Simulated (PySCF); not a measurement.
# C4HF4PS at 2 levels of theory: results, times and hardware

C4HF4PS (SMILES Fc1pcsc1C(F)(F)F) has 11 atoms, and is taken here as neutral and with spin multiplicity 1. A TDDFT calculation at the PBE0/def2-SVPD level (231 basis functions) finished in 75 s in PySCF, on 1 thread of an Arm Neoverse N1.

Neighbour distances include: C–S 1.71 to 1.72 Å, C–P 1.71 to 1.78 Å, C–F 1.34 Å, C–C 1.37 to 1.49 Å. TDDFT calculations with polarisability, computed with PySCF 2.14.0 (with in-house routines). Settings: density fitting. Each run used 1 thread of an Arm Neoverse N1.

| Method | Basis | Lowest singlet excitation (eV) | HOMO–LUMO gap (eV) | Wall time | Notes |
| --- | --- | --- | --- | --- | --- |
| PBE | STO-3G (59 functions) | 4.78 | 4.15 | 15 s | 1 singlet and 5 triplets |
| PBE0 | def2-SVPD (231 functions) | 4.87 | 5.58 | 75 s | 6 singlets and 2 triplets |

No cost ratio is given, since the runs differ in settings.

Each time is the wall time of a single run on a host shared with other jobs, which makes it rough. The results hold for the settings shown, and need not be converged.
